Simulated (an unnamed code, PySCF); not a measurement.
# C3H9BN2: results and run times by method

C3H9BN2 (SMILES CC1CNBN1) has 15 atoms, and is taken here as neutral and with spin multiplicity 1. A run at the CCSD(T)/def2-SVP level (129 basis functions) took 23 s in the unnamed code, on 2 threads of an Intel Xeon at 2.7 GHz.

Neighbour distances include: C–N 1.46 Å, C–C 1.53 to 1.56 Å, B–N 1.42 Å, N–H 1.01 Å. Single points, run with the unnamed code. Hardware for each run: 2 threads of an Intel Xeon at 2.7 GHz.

| Method | Basis | Energy (hartree) | Correlation energy (hartree) | Wall time | Notes |
| --- | --- | --- | --- | --- | --- |
| MP2 | def2-TZVPP (312 functions) | −253.62430 | −1.03093 | 12 s | 6 frozen orbitals |
| CCSD(T) | def2-SVP (129 functions) | −253.24362 | −0.92947 | 23 s | 6 frozen orbitals |

No ratio is drawn from the two times, since the runs differ in settings.

Another geometry was used too. Neighbour distances include: C–N 1.45 Å, C–C 1.53 to 1.55 Å, B–N 1.40 Å, N–H 1.00 Å. NMR calculation, computed with PySCF 2.14.0 (with in-house routines). Settings: pcseg-1 (129 functions); density fitting; B97-2. Result: mean C shielding 147.8 ppm, mean H shielding 29.43 ppm, HOMO–LUMO gap 7.10 eV.

Neighbour distances include: C–N 1.45 Å, C–C 1.53 to 1.55 Å, B–N 1.40 Å, N–H 1.00 Å. Single point, computed with the unnamed code. Settings: def2-SVP (129 functions); no search from other starts. r²SCAN-D4 took 2.0 s on 2 threads of an Intel Xeon at 2.7 GHz. Result: energy −253.81930 hartree.

The CCSD(T)/def2-SVP run was launched with `dft run input.yaml --threads 2 --pin off --max-ram 4350MiB --events-out events.jsonl --progress --plain --runs-dir runs`.

Each time is the wall time of a single run on a shared host, where other jobs can slow it. The unnamed code was a development build of December 2026, and later builds may differ in speed. Unless noted, its times include a search for a lower state from other starts. Results belong to these settings; their convergence is not shown here.
